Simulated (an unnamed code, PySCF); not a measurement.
# The cost of calculations on CH3OZn

CH3OZn has 6 atoms, and is taken here with a charge of +1 and with spin multiplicity 1. A run at the MP2/def2-TZVP level (128 basis functions) took 6.0 s in PySCF, on 1 thread of an Arm Neoverse V2.

Neighbour distances: Zn–O 1.83 Å, C–O 1.40 Å, C–H 1.10 Å. Single point, run with PySCF 2.14.0. Settings: def2-TZVP (128 functions). MP2 (3 frozen orbitals) took 6.0 s on 1 thread of an Arm Neoverse V2. Result: energy −1893.10080 hartree, correlation energy −1.09674 hartree.

Another geometry was used too. Neighbour distances: Zn–O 1.86 Å, C–O 1.28 Å, C–H 0.94 to 1.18 Å. The geometry need not be a minimum. Single point with forces, computed with the unnamed code. Settings: 6-31G (51 functions); unrestricted; B2PLYP (7 frozen orbitals). Result: energy −1893.27333 hartree.

⟨S²⟩ of the unrestricted determinant reaches 0.55, against 0.00 for a pure spin state.

The MP2/def2-TZVP run was launched with `OMP_NUM_THREADS=1 python input.py`.

Each time is the wall time of a single run on a host shared with other jobs, which makes it rough. Results belong to these settings; their convergence is not shown here.
